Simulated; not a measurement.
The cost of calculations on C2HNSn

C2HNSn (SMILES N#C[CH]=[Sn]) has 5 atoms, and is taken here as neutral and with spin multiplicity 3, which need not be its ground state. A run at the PBE0/def2-TZVPD level (176 basis functions) took 27 s, on 1 thread of an Arm Neoverse N1. Every run below took under a minute.

Neighbour distances: Sn–C 2.02 Å, C–N 1.17 Å, C–C 1.40 Å, C–H 1.10 Å. Single point, run with an electronic-structure code. Settings: def2-TZVPD (176 functions); unrestricted; core potential. PBE0 took 27 s on 1 thread of an Arm Neoverse N1. Result: energy −345.66096 hartree.

Another geometry was used too. Neighbour distances: Sn–C 2.05 Å, C–N 1.15 Å, C–C 1.39 Å, C–H 1.09 Å. Single point, computed with an electronic-structure code. Settings: def2-SVP (73 functions); unrestricted; no search from other starts; core potential. r²SCAN-D4 took 6.0 s on 1 thread of an Arm Neoverse N1. Result: energy −345.66220 hartree.

The PBE0/def2-TZVPD run was launched with:
    dft run input.yaml --threads 1 --pin off --max-ram 2610MiB --events-out events.jsonl --progress --plain --runs-dir runs

Times are wall-clock times, each measured once on a host shared with other jobs, which makes it rough. The program was a development build of December 2026, and later builds may differ in speed. Unless noted, its times include a search for a lower state from other starts. The results hold for the settings shown, and need not be converged.
